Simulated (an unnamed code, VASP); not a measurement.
# Timings for CsPbCl3: PBE, G₀W₀@PBE and more

The system is a crystal of composition CsPbCl3. A run at the G₀W₀@PBE level (5 atoms, 2×2×2 k mesh) took 5.5 s in the unnamed code, on one NVIDIA H100 GPU and 2 threads of an AMD EPYC 7R13 (Zen 3).

Cell: 5 atoms, space group Pm-3m, edges of 5.605 Å, angles of 90°, 35.22 Å³ per atom. Single points, run with the unnamed code. Settings: no spin polarisation.

| Method | Basis | k mesh | Gap (eV) | Pressure (GPa) | Wall time | Hardware | Notes |
| --- | --- | --- | --- | --- | --- | --- | --- |
| PBE | PAW, 420 eV | 2×2×2 | 1.87 | 3.1 | 4.2 s | 1 thread, Intel Xeon at 2.5 GHz (Skylake/Cascade Lake) | also forces and stress |
| r²SCAN | PAW, 500 eV | 4×4×4 | 2.29 | 1.1 | 4.2 s | 4 threads, Arm Neoverse V1 | also forces and stress |
| B3LYP | PAW, 420 eV | 3×3×3 | 5.50 | 2.3 | 26 s | 2 threads, Arm Neoverse V1 | also forces, stress and fields on a grid |
| HSE06 | PAW, 420 eV | 4×4×4 | 2.60 | 1.4 | 27 s | 1 × NVIDIA H100 + 2 threads, AMD EPYC 7R13 (Zen 3) | also forces, stress and bands on a path |
| PBE0 | PAW, 420 eV | 4×4×4 | 3.25 | 1.4 | 26 s | 1 × NVIDIA H100 + 2 threads, AMD EPYC 7R13 (Zen 3) | also forces, stress and bands on a path |
| G₀W₀@HSE06 | PAW, 420 eV | 2×2×2 | 3.47 | – | 15 s | 1 × NVIDIA H100 + 2 threads, AMD EPYC 7R13 (Zen 3) | 399 empty bands; screening to 100 eV; contour deformation |
| G₀W₀@PBE | PAW, 420 eV | 2×2×2 | 3.12 | – | 5.5 s | 1 × NVIDIA H100 + 2 threads, AMD EPYC 7R13 (Zen 3) | 886 empty bands; screening to 170 eV; contour deformation |

No ratio to PBE is drawn for the higher levels, since the runs differ in hardware and settings. The 3.47 eV of G₀W₀@HSE06 is a quasiparticle gap; its starting point has 2.68 eV.

The starting cell is the same as above. Relaxations of cell and atoms, computed with VASP 6.6.1. Settings: plane waves to 600 eV with PAW (Cl, Cs_sv, Pb_d); a 5×5×5 k mesh; no spin polarisation. Each run used 1 MPI rank on an Intel Xeon Platinum 8259CL (Cascade Lake).

| Method | Relaxed volume (Å³/atom) | Gap (eV) |
| --- | --- | --- |
| LDA | 33.66 | 2.68 |
| r²SCAN | 36.48 | 3.40 |

The cell relaxes to 36.48 Å³ per atom with r²SCAN, against 33.66 with LDA.

Each step of the r²SCAN (VASP) run was launched with `mpirun -np 1 vasp_std > vasp.out`.

Each time is the wall time of a single run on a host shared with other jobs, which makes it rough. Other jobs may have used the GPU too. The unnamed code was a development build of December 2026, and later builds may differ in speed. Gaps are read on the k mesh, which can miss the band edges. The results hold for the settings shown, and need not be converged.
